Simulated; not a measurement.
# Sr10Ca17Ti27O81 at 2 levels of theory: results, times and hardware

The system is a periodic cell of composition Sr10Ca17Ti27O81. A run at the HSE06 level (135 atoms, 1×1×1 k mesh) needed 61 s, on one NVIDIA GB200 GPU and 8 threads of an Arm Neoverse V2.

Cell: 135 atoms, space group P1, edges of 11.551 Å, angles of 90°, 11.41 Å³ per atom. Single point with forces, populations and analysis of states, run with an electronic-structure code. Settings: plane waves to 420 eV with PAW; a 1×1×1 k mesh; no spin polarisation. HSE06 took 61 s on one NVIDIA GB200 GPU and 8 threads of an Arm Neoverse V2. Result: gap 3.69 eV, largest force 0.281 eV/Å.

Starting cell: 135 atoms, space group P1, edges of 11.581 Å, angles of 90°, 11.51 Å³ per atom. Relaxation of the atoms and part of the cell, computed with an electronic-structure code. Further output: populations. Settings: plane waves to 420 eV with PAW; a 1×1×1 shifted k mesh; no spin polarisation. PBEsol took 19 s on one NVIDIA GB200 GPU and 8 threads of an Arm Neoverse V2. Result: relaxed volume 11.41 Å³/atom, gap 2.88 eV.

The HSE06 run was launched with `dft run in.yaml --threads 8 --pin off --max-ram 118750MiB --runs-dir r --events-out ev --progress --plain --backend cuda --devices 0, --max-vram 170GiB`.

Times are wall-clock times, each measured once on a shared host, where other jobs can slow it. Other jobs may have used the GPU too. The times of the program are those of a development build of December 2026. Gaps are read on the k mesh, which can miss the band edges. The results hold for the settings shown, and need not be converged.
